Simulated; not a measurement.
# What BLYP and CCSD(T) cost for C4H3BrS

C4H3BrS (SMILES Brc1cccs1) has 9 atoms, and is taken here as neutral and with spin multiplicity 1. A run at the CCSD(T)/def2-TZVPP level (256 basis functions) needed 6.6 min, on 4 threads of an Arm Neoverse V1. Every run below took under ten minutes.

Neighbour distances: C–Br 1.86 Å, C–S 1.71 Å, C–C 1.36 to 1.42 Å, C–H 1.08 Å. Single points, computed with an electronic-structure code. Hardware for each run: 4 threads of an Arm Neoverse V1.

| Method | Basis | Energy (hartree) | Correlation energy (hartree) | HOMO–LUMO gap (eV) | Dipole (D) | Wall time | Notes |
| --- | --- | --- | --- | --- | --- | --- | --- |
| BLYP-D4 | def2-TZVPP (256 functions) | −3126.61549 | – | 4.10 | – | 3.3 s |  |
| revPBE-D4 | def2-TZVPP (256 functions) | −3126.33358 | – | 4.15 | – | 3.3 s |  |
| B97M-V | def2-TZVPP (256 functions) | −3126.07785 | – | 4.52 | – | 15 s |  |
| r²SCAN-D4 | def2-TZVPP (256 functions) | −3126.50436 | – | 4.46 | 1.56 | 8.0 s | also forces |
| HSE06-D4 | def2-TZVPP (256 functions) | −3126.00954 | – | 5.25 | – | 6.0 s |  |
| LC-ωPBE | def2-TZVPP (256 functions) | −3126.04127 | – | 10.65 | – | 4.2 s |  |
| PBE0-D4 | def2-TZVPP (256 functions) | −3126.02138 | – | 6.02 | – | 6.0 s |  |
| PBE-QIDH | def2-TZVPP (256 functions) | −3125.59066 | – | – | – | 11 s | 18 frozen orbitals |
| MP2 | def2-QZVPP (477 functions) | −3124.72887 | −1.45664 | – | – | 54 s | 18 frozen orbitals |
| RPA@PBE | def2-TZVPP (256 functions) | −3124.81560 | −1.67435 | – | – | 8.5 s | 18 frozen orbitals |
| CCSD(T) | def2-TZVPP (256 functions) | −3124.36538 | −1.16003 | – | – | 6.6 min | 18 frozen orbitals |

On like hardware and at like settings, PBE-QIDH/def2-TZVPP took about 3.2 times as long as BLYP-D4/def2-TZVPP, RPA@PBE/def2-TZVPP about 2.6 times and CCSD(T)/def2-TZVPP about 120 times. No ratio to BLYP-D4/def2-TZVPP is drawn for r²SCAN-D4/def2-TZVPP or MP2/def2-QZVPP, since the runs differ in settings.

The CCSD(T)/def2-TZVPP run was launched with `dft run in.yaml --threads 4 --pin off --events-out ev --progress --plain --max-ram 10444MiB`.

Each time is the wall time of a single run on a host shared with other jobs, which makes it rough. The times of the program are those of a development build of December 2026. Unless noted, its times include a search for a lower state from other starts. The results hold for the settings shown, and need not be converged.
